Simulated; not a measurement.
# What r²SCAN and HSE06 cost for AgSi17N24

The system is a supercell of composition AgSi17N24 with a charge of +1 per cell. A run at the HSE06 level (42 atoms, 1×1×1 shifted k mesh) needed 47 s, on 7 threads of an Arm Neoverse V2.

Cell: 42 atoms, edges of 7.625, 7.625 and 8.731 Å, angles of 90°, 90° and 120°, 10.47 Å³ per atom. Single points with forces, populations and analysis of states, run with an electronic-structure code. Settings: a 1×1×1 shifted k mesh; no spin polarisation; symmetry off. Each run used 7 threads of an Arm Neoverse V2.

| Method | Basis | Gap (eV) | Largest force (eV/Å) | Wall time |
| --- | --- | --- | --- | --- |
| r²SCAN | PAW, 500 eV | 0.26 | 0.294 | 12 s |
| HSE06 | PAW, 420 eV | 0.87 | 0.449 | 47 s |

No ratio is drawn from the two times, since the runs differ in settings. At one k point in this cell, the results of HSE06 may be off.

The HSE06 run was launched with `dft run in.yaml --threads 7 --pin off --max-ram 13300MiB --runs-dir r --events-out ev --progress --plain`.

Each time is the wall time of a single run on a shared host, where other jobs can slow it. The program was a development build of December 2026, and later builds may differ in speed. Gaps lie between the cell's highest filled and lowest empty level on the k mesh. The 1×1×1 mesh is coarse, and a denser one would cost more. The results hold for the settings shown, and need not be converged.
